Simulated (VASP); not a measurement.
# How long does r²SCAN take for Hg4Te4?

The system is a slab of composition Hg4Te4. A run at the r²SCAN level (8 atoms, 6×5×1 shifted k mesh) needed 19 min in VASP, with 1 MPI rank on an Intel Xeon.

Cell: 8 atoms, edges of 4.702, 4.702 and 26.637 Å, angles of 90°. Single point with forces and stress, run with VASP 6.6.1. Settings: plane waves to 520 eV with PAW (Hg, Te); an 8×8×1 k mesh; no spin polarisation. PBE took 27 min with 1 MPI rank on an Intel Xeon Platinum 8259CL (Cascade Lake). Result: no gap, largest force 0.019 eV/Å.

Another structure of this composition: 8 atoms, edges of 4.647, 6.572 and 23.970 Å, angles of 90°. Single point with forces and stress, run with VASP 6.6.1. Settings: plane waves to 440 eV with PAW (Hg, Te); a 6×5×1 shifted k mesh; no spin polarisation. r²SCAN took 19 min with 1 MPI rank on an Intel Xeon. Result: gap 1.08 eV, largest force 1.114 eV/Å.

The forces show that the atoms are well away from equilibrium. The time of r²SCAN includes a first step with PBE, which took 5.0 min.

Each step of the r²SCAN run was launched with `mpirun -np 1 vasp_std > vasp.out`.

Times are wall-clock times, each measured once on a host shared with other jobs, which makes it rough. Gaps lie between the cell's highest filled and lowest empty level on the k mesh. The results hold for the settings shown, and need not be converged.
